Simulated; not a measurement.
# What PBE and PBE0 cost for C4H12AlP

C4H12AlP has 18 atoms, and is taken here with a charge of −1 and with spin multiplicity 2. A run at the PBE0-D4/def2-TZVPD level (342 basis functions) needed 41 s, on 4 threads of an Arm Neoverse V2. Every run below took under a minute.

Neighbour distances include: C–P 1.75 to 1.83 Å, Al–C 2.03 to 2.13 Å, C–C 1.54 Å, P–H 1.42 to 1.44 Å. Single points, run with an electronic-structure code. Settings: unrestricted; no search from other starts. Hardware for each run: 4 threads of an Arm Neoverse V2.

| Method | Basis | Energy (hartree) | Correlation energy (hartree) | Wall time | Notes |
| --- | --- | --- | --- | --- | --- |
| PBE-D4 | def2-TZVPD (342 functions) | −742.94590 | – | 14 s | started from an earlier run |
| PBE0-D4 | def2-TZVPD (342 functions) | −743.02643 | – | 41 s |  |
| MP2 | 6-31G (86 functions) | −741.24252 | −0.48743 | 3.2 s | 14 frozen orbitals; also forces |

No ratio to PBE-D4/def2-TZVPD is drawn for PBE0-D4/def2-TZVPD or MP2/6-31G, since the runs differ in settings. The highest filled level lies above zero in at least one run, where the extra charge is then held only by the finite basis.

The PBE0-D4/def2-TZVPD run was launched with `dft run in.yaml --threads 4 --pin off --events-out ev --progress --plain --max-ram 4787MiB`.

Times are wall-clock times, each measured once on a host shared with other jobs, which makes it rough. The program was a development build of December 2026, and later builds may differ in speed. The results hold for the settings shown, and need not be converged.
